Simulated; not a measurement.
# CHBrSn: results and run times by method

CHBrSn (SMILES [CH]#[Sn][Br]) has 4 atoms, and is taken here as neutral and with spin multiplicity 3, which need not be its ground state. A run at the CCSD(T)/def2-TZVPP level (143 basis functions) finished in 1.8 min, on 1 thread of an Arm Neoverse V2. Every run below took under five minutes.

Neighbour distances: Sn–Br 2.56 Å, Sn–C 2.13 Å, C–H 1.10 Å. Single points, computed with an electronic-structure code. Settings: unrestricted; core potential. Hardware for each run: 1 thread of an Arm Neoverse V2.
- PBE0 (def2-TZVPD, 159 functions; also forces): 14 s; energy −2826.76220 hartree, dipole 3.20 D
- CCSD(T) (def2-TZVPP, 143 functions; 14 frozen orbitals): 1.8 min; energy −2824.91598 hartree, correlation energy −0.71654 hartree

No cost ratio is given, since the runs differ in settings.

The CCSD(T)/def2-TZVPP run was launched with `dft run input.yaml --threads 1 --pin off --max-ram 2610MiB --events-out events.jsonl --progress --plain --runs-dir runs`.

Each time is the wall time of a single run on a host shared with other jobs, which makes it rough. The program was a development build of December 2026, and later builds may differ in speed. Unless noted, its times include a search for a lower state from other starts. Results belong to these settings; their convergence is not shown here.
